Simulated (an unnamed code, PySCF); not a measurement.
C2H3Si: PBE0 and B2PLYP

C2H3Si (SMILES C#C[SiH2]) has 6 atoms, and is taken here as neutral and with spin multiplicity 4, which need not be its ground state. A run at the B2PLYP/ccECP-cc-pVTZ level (129 basis functions) took 55 s in PySCF, on 1 thread of an Arm Neoverse V1.

Neighbour distances: Si–C 1.82 Å, C–C 1.22 Å, Si–H 1.49 Å, C–H 1.07 Å. Single point, computed with the unnamed code. Settings: def2-TZVPD (144 functions); unrestricted; PBE0. Result: energy −367.02472 hartree.

Another geometry was used too. Neighbour distances: Si–C 1.80 Å, C–C 1.21 Å, Si–H 1.48 Å, C–H 1.07 Å. Single point, run with PySCF 2.14.0. Settings: ccECP-cc-pVTZ (129 functions); unrestricted; core potential. B2PLYP took 55 s on 1 thread of an Arm Neoverse V1. Result: energy −16.66671 hartree.

The B2PLYP/ccECP-cc-pVTZ run was launched with:
    OMP_NUM_THREADS=1 python job.py

Times are wall-clock times, each measured once on a shared host, where other jobs can slow it. The unnamed code was a development build of December 2026. The results hold for the settings shown, and need not be converged.
